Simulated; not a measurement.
# GeSiO: results and run times by method

GeSiO has 3 atoms, and is taken here as neutral and with spin multiplicity 5, which need not be its ground state. A run at the CCSDT(Q)/cc-pVDZ level (59 basis functions) needed 89 s, on 1 thread of an Arm Neoverse V1. Every run below took under five minutes.

Neighbour distances: Ge–Si 2.44 Å, Ge–O 2.00 Å, Si–O 1.60 Å. Single points, computed with an electronic-structure code. Settings: unrestricted. Hardware for each run: 1 thread of an Arm Neoverse V1.

| Method | Basis | Energy (hartree) | Correlation energy (hartree) | Wall time | Notes |
| --- | --- | --- | --- | --- | --- |
| LDA | cc-pVDZ (59 functions) | −2436.66914 | – | 5.5 s |  |
| PBE | cc-pVDZ (59 functions) | −2440.98730 | – | 12 s |  |
| r²SCAN | cc-pVDZ (59 functions) | −2441.45107 | – | 10 s |  |
| HF | cc-pVDZ (59 functions) | −2438.99476 | – | 5.5 s |  |
| B3LYP | cc-pVDZ (59 functions) | −2441.57339 | – | 4.0 s |  |
| PBE0 | cc-pVDZ (59 functions) | −2441.05623 | – | 4.0 s |  |
| ωB97M-V | cc-pVDZ (59 functions) | −2441.35883 | – | 19 s |  |
| B2PLYP | cc-pVDZ (59 functions) | −2440.91188 | – | 7.0 s | 20 frozen orbitals |
| MP2 | 6-31G (51 functions) | −2438.94523 | −0.34153 | 5.5 s | 15 frozen orbitals |
| RPA@PBE | cc-pVDZ (59 functions) | −2439.44871 | −0.50109 | 16 s | 20 frozen orbitals |
| CCSD(T) | cc-pVDZ (59 functions) | −2439.32177 | −0.32701 | 33 s | 20 frozen orbitals |
| CCSDT(Q) | cc-pVDZ (59 functions) | −2439.32549 | −0.33072 | 89 s | 20 frozen orbitals |

No ratio to PBE/cc-pVDZ is drawn for the higher levels, because of different settings or searches for a lower state. CCSDT(Q)/cc-pVDZ lies 3.72 millihartree below CCSD(T)/cc-pVDZ. The T1 diagnostic reaches 0.056, so coupled cluster is less dependable here than usual.

The CCSDT(Q)/cc-pVDZ run was launched with `dft run in.yaml --threads 1 --pin off --events-out ev --progress --plain --max-ram 2393MiB`.

Each time is the wall time of a single run on a shared host, where other jobs can slow it. The program was a development build of December 2026, and later builds may differ in speed. Unless noted, its times include a search for a lower state from other starts. The results hold for the settings shown, and need not be converged.
